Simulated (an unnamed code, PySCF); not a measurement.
# Timings for CH7ClO2Si2: PBE, CCSD(T) and more

CH7ClO2Si2 (SMILES CO[SiH](Cl)O[SiH3]) has 13 atoms, and is taken here as neutral and with spin multiplicity 1. A run at the CCSD(T)/def2-TZVPP level (317 basis functions) took 13 s in the unnamed code, on one NVIDIA H100 GPU and 2 threads of an AMD EPYC 7R13 (Zen 3).

Neighbour distances include: Si–Cl 2.05 Å, Si–O 1.61 to 1.65 Å, C–O 1.41 Å, Si–H 1.47 to 1.48 Å. Single points, computed with the unnamed code. Each one ran with one NVIDIA H100 GPU and 2 threads of an AMD EPYC 7R13 (Zen 3).

| Method | Basis | Energy (hartree) | Correlation energy (hartree) | HOMO–LUMO gap (eV) | Dipole (D) | Wall time | Notes |
| --- | --- | --- | --- | --- | --- | --- | --- |
| PBE-D4 | def2-TZVPP (317 functions) | −1231.54215 | – | 6.42 | 1.32 | 11 s | also forces |
| r²SCAN-D4 | def2-TZVPP (317 functions) | −1232.07253 | – | 7.21 | 1.37 | 28 s | also forces |
| PBE0-D4 | def2-TZVPP (317 functions) | −1231.64884 | – | 8.88 | – | 11 s |  |
| ωB97M-V | def2-TZVPP (317 functions) | −1232.11731 | – | 12.97 | 1.36 | 10 s | also forces |
| ωB97X-V | def2-TZVPP (317 functions) | −1232.03131 | – | 13.40 | – | 7.0 s |  |
| B2PLYP | def2-TZVPP (317 functions) | −1231.74842 | – | – | – | 10 s | 18 frozen orbitals |
| MP2 | def2-QZVPP (591 functions) | −1230.55945 | −1.15984 | – | – | 11 s | 18 frozen orbitals |
| CCSD(T) | def2-TZVPP (317 functions) | −1230.52975 | −1.17172 | – | – | 13 s | 18 frozen orbitals |

No ratio to PBE-D4/def2-TZVPP is drawn for the higher levels, because of different settings or a GPU on a shared host.

Another geometry was used too. Neighbour distances include: Si–Cl 2.07 Å, Si–O 1.63 to 1.67 Å, C–O 1.40 Å, Si–H 1.48 to 1.49 Å. NMR calculations, run with PySCF 2.14.0 (with in-house routines). Settings: pcSseg-1 (158 functions); density fitting. Each one ran with 1 thread of an Arm Neoverse N1.

| Method | Mean C shielding (ppm) | Mean H shielding (ppm) | HOMO–LUMO gap (eV) |
| --- | --- | --- | --- |
| PBE | 127.0 | 26.60 | 6.49 |
| B3LYP | 127.0 | 26.99 | 8.56 |

The CCSD(T)/def2-TZVPP run was launched with `dft run in.yaml --threads 2 --pin off --events-out ev --progress --plain --max-ram 32768MiB --backend cuda --devices 0, --max-vram 18GiB`.

Times are wall-clock times, each measured once on a shared host, where other jobs can slow it. Other jobs may have used the GPU too. The times of the unnamed code are those of a development build of December 2026. Unless noted, its times include a search for a lower state from other starts. The results hold for the settings shown, and need not be converged.
